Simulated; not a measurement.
# SnNH3SeF2 at 11 levels of theory: results, times and hardware

SnNH3SeF2 (SMILES [NH2][Sn]([F])([F])[SeH]) has 8 atoms, and is taken here as neutral and with spin multiplicity 1. A run at the CCSD(T)/def2-TZVPP level (233 basis functions) took 95 s, on 4 threads of an AMD EPYC 9R45 (Zen 5). Every run below took under five minutes.

Neighbour distances include: Sn–Se 2.48 Å, Sn–F 1.91 Å, Sn–N 1.99 Å, Se–H 1.47 Å. Single points, computed with an electronic-structure code. Settings: core potential. Each one ran with 4 threads of an AMD EPYC 9R45 (Zen 5).

| Method | Basis | Energy (hartree) | Correlation energy (hartree) | HOMO–LUMO gap (eV) | Dipole (D) | Wall time | Notes |
| --- | --- | --- | --- | --- | --- | --- | --- |
| BLYP-D4 | def2-TZVPP (233 functions) | −2872.29461 | – | 3.62 | – | 0.85 s |  |
| revPBE-D4 | def2-TZVPP (233 functions) | −2872.10398 | – | 3.80 | – | 0.80 s |  |
| B97M-V | def2-TZVPP (233 functions) | −2871.80949 | – | 4.38 | – | 2.9 s |  |
| r²SCAN-D4 | def2-TZVPP (233 functions) | −2872.29052 | – | 4.26 | 2.62 | 1.7 s | also forces |
| BHLYP-D4 | def2-TZVPP (233 functions) | −2872.14543 | – | 7.85 | – | 1.4 s |  |
| HSE06-D4 | def2-TZVPP (233 functions) | −2871.79052 | – | 5.10 | – | 1.4 s |  |
| PBE0-D4 | def2-TZVPP (233 functions) | −2871.80009 | – | 5.87 | – | 1.2 s |  |
| B2PLYP | def2-TZVPP (233 functions) | −2871.59468 | – | – | – | 2.4 s | 16 frozen orbitals |
| MP2 | def2-QZVPP (432 functions) | −2870.45129 | −1.89202 | – | – | 7.5 s | 16 frozen orbitals |
| RPA@PBE | def2-TZVPP (233 functions) | −2870.34522 | −1.93466 | – | – | 2.4 s | 16 frozen orbitals |
| CCSD(T) | def2-TZVPP (233 functions) | −2869.85016 | −1.35455 | – | – | 95 s | 16 frozen orbitals |

With matching settings and hardware, B2PLYP/def2-TZVPP took about 0.82 times as long as B97M-V/def2-TZVPP, RPA@PBE/def2-TZVPP about 0.84 times and CCSD(T)/def2-TZVPP about 33 times. A ratio under one can come from fewer iterations or a quieter host. No ratio to B97M-V/def2-TZVPP is drawn for MP2/def2-QZVPP, since the runs differ in settings.

The CCSD(T)/def2-TZVPP run was launched with `dft run in.yaml --threads 4 --pin off --events-out ev --progress --plain --max-ram 10444MiB`.

Times are wall-clock times, each measured once on a host shared with other jobs, which makes it rough. The program was a development build of December 2026, and later builds may differ in speed. Unless noted, its times include a search for a lower state from other starts. The results hold for the settings shown, and need not be converged.
